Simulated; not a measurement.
# BSi2HS at 2 levels of theory: results, times and hardware

BSi2HS (SMILES [Si]=[Si]1BS1) has 5 atoms, and is taken here as neutral and with spin multiplicity 3, which need not be its ground state. A run at the r²SCAN-D4/def2-SVP level (73 basis functions) took 2.3 s, on 1 thread of an Intel Xeon 6975P-C (Granite Rapids).

Neighbour distances include: Si–S 2.59 Å, Si–Si 2.19 Å, B–S 1.74 Å, B–Si 1.93 Å. Single points, computed with an electronic-structure code. Settings: unrestricted. Each run used 1 thread of an Intel Xeon 6975P-C (Granite Rapids).
- r²SCAN-D4 (def2-SVP, 73 functions; no search from other starts): 2.3 s; energy −1002.12071 hartree
- HF (STO-3G, 33 functions): 0.78 s; energy −989.17893 hartree

No ratio is drawn from the two times, since the runs differ in settings. ⟨S²⟩ of the unrestricted determinant reaches 2.19, against 2.00 for a pure spin state.

The r²SCAN-D4/def2-SVP run was launched with `dft run input.yaml --threads 1 --pin off --max-ram 2610MiB --events-out events.jsonl --progress --plain --runs-dir runs`.

Each time is the wall time of a single run on a shared host, where other jobs can slow it. The times of the program are those of a development build of December 2026. Unless noted, its times include a search for a lower state from other starts. The results hold for the settings shown, and need not be converged.
